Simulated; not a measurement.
# What PBE and CCSD(T) cost for CH4F2O

CH4F2O (SMILES FCF.O) has 8 atoms, and is taken here as neutral and with spin multiplicity 1. A run at the CCSD(T)/def2-TZVPPD level (225 basis functions) needed 2.4 min, on 4 threads of an Arm Neoverse N1. Every run below took under five minutes.

Neighbour distances: C–F 1.35 to 1.36 Å, O–H 0.96 Å, C–H 1.09 Å. No bond of normal length joins H2O and CH2F2, which come within 2.22 Å. Single points, run with an electronic-structure code. Each one ran with 4 threads of an Arm Neoverse N1.

| Method | Basis | Energy (hartree) | Correlation energy (hartree) | HOMO–LUMO gap (eV) | Wall time | Notes |
| --- | --- | --- | --- | --- | --- | --- |
| PBE-D4 | def2-TZVPPD (225 functions) | −315.24469 | – | – | 2.1 s |  |
| revPBE-D4 | def2-TZVPPD (225 functions) | −315.47083 | – | – | 2.1 s |  |
| B97M-V | def2-TZVPPD (225 functions) | −315.46370 | – | – | 8.5 s |  |
| r²SCAN-D4 | def2-TZVPPD (225 functions) | −315.41889 | – | – | 3.6 s |  |
| HF | STO-3G (24 functions) | −309.59049 | – | – | 0.10 s |  |
| B3LYP-D4 | def2-TZVPPD (225 functions) | −315.57560 | – | – | 3.1 s |  |
| HSE06-D4 | def2-TZVPPD (225 functions) | −315.23287 | – | – | 3.0 s |  |
| PBE0-D4 | def2-TZVPPD (225 functions) | −315.24672 | – | 9.17 | 2.8 s |  |
| B2PLYP | def2-TZVPPD (225 functions) | −315.37622 | – | – | 5.5 s | 4 frozen orbitals |
| MP2 | def2-QZVPPD (393 functions) | −315.10526 | −1.01603 | – | 17 s | 4 frozen orbitals |
| CCSD(T) | def2-TZVPPD (225 functions) | −315.06249 | −0.98613 | – | 2.4 min | 4 frozen orbitals |

At the same numerical settings on the same kind of machine, PBE0-D4/def2-TZVPPD took about 1.3 times as long as PBE-D4/def2-TZVPPD, B2PLYP/def2-TZVPPD about 2.7 times and CCSD(T)/def2-TZVPPD about 68 times. No ratio to PBE-D4/def2-TZVPPD is drawn for MP2/def2-QZVPPD, since the runs differ in settings.

The CCSD(T)/def2-TZVPPD run was launched with `dft run in.yaml --threads 4 --pin off --events-out ev --progress --plain --max-ram 9574MiB`.

Times are wall-clock times, each measured once on a host shared with other jobs, which makes it rough. The program was a development build of December 2026, and later builds may differ in speed. Unless noted, its times include a search for a lower state from other starts. The results hold for the settings shown, and need not be converged.
